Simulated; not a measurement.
# CH2BIZn: results and run times by method

CH2BIZn (SMILES B=[CH][Zn][I]) has 6 atoms, and is taken here as neutral and with spin multiplicity 1. A run at the r²SCAN-D4/def2-SVP level (95 basis functions) finished in 3.3 s, on 1 thread of an Arm Neoverse V1. Every run below took under ten seconds.

Neighbour distances include: Zn–I 2.49 Å, Zn–C 1.96 Å, B–C 1.37 Å, C–H 1.07 Å. Single points, run with an electronic-structure code. Each one ran with 1 thread of an Arm Neoverse V1.
- r²SCAN-D4 (def2-SVP, 95 functions; no search from other starts; core potential): 3.3 s; energy −2141.00866 hartree
- HF (STO-3G, 57 functions): 3.3 s; energy −8670.83166 hartree

No cost ratio is given, since the runs differ in settings.

The r²SCAN-D4/def2-SVP run was launched with `dft run input.yaml --threads 1 --pin off --max-ram 2610MiB --events-out events.jsonl --progress --plain --runs-dir runs`.

Times are wall-clock times, each measured once on a host shared with other jobs, which makes it rough. The times of the program are those of a development build of December 2026. Unless noted, its times include a search for a lower state from other starts. The results hold for the settings shown, and need not be converged.
